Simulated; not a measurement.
# What PBE and RPA@PBE cost for Cu4Al2

Cu4Al2 has 6 atoms, and is taken here with a charge of −1 and with spin multiplicity 2. A run at the RPA@PBE/def2-TZVPD level (278 basis functions) took 9.0 s, on 4 threads of an AMD EPYC 9R45 (Zen 5), building on an earlier run.

Neighbour distances: Cu–Cu 2.45 to 2.54 Å, Cu–Al 2.42 to 2.80 Å. Single points, run with an electronic-structure code. Settings: def2-TZVPD (278 functions); unrestricted; no search from other starts; started from an earlier run. Hardware for each run: 4 threads of an AMD EPYC 9R45 (Zen 5).

| Method | Energy (hartree) | Correlation energy (hartree) | Wall time | Notes |
| --- | --- | --- | --- | --- |
| PBE-D4 | −7045.95813 | – | 4.8 s |  |
| r²SCAN-D4 | −7047.05907 | – | 13 s |  |
| HF | −7039.58174 | – | 13 s |  |
| PBE0-D4 | −7045.93181 | – | 13 s | also forces |
| PBE-QIDH | −7044.57999 | – | 23 s | 46 frozen orbitals |
| MP2 | −7041.54223 | −1.96050 | 14 s | 46 frozen orbitals |
| RPA@PBE | −7041.87904 | −2.55887 | 9.0 s | 46 frozen orbitals |

No ratio to PBE-D4 is drawn for the higher levels, because of different settings or a start from an earlier run. The highest filled level lies above zero in at least one run, where the extra charge is then held only by the finite basis. ⟨S²⟩ of the unrestricted determinant reaches 2.15, against 0.75 for a pure spin state.

The RPA@PBE run was launched with `dft run in.yaml --threads 4 --pin off --events-out ev --progress --plain --max-ram 4787MiB`.

Times are wall-clock times, each measured once on a host shared with other jobs, which makes it rough. The program was a development build of December 2026, and later builds may differ in speed. Results belong to these settings; their convergence is not shown here.
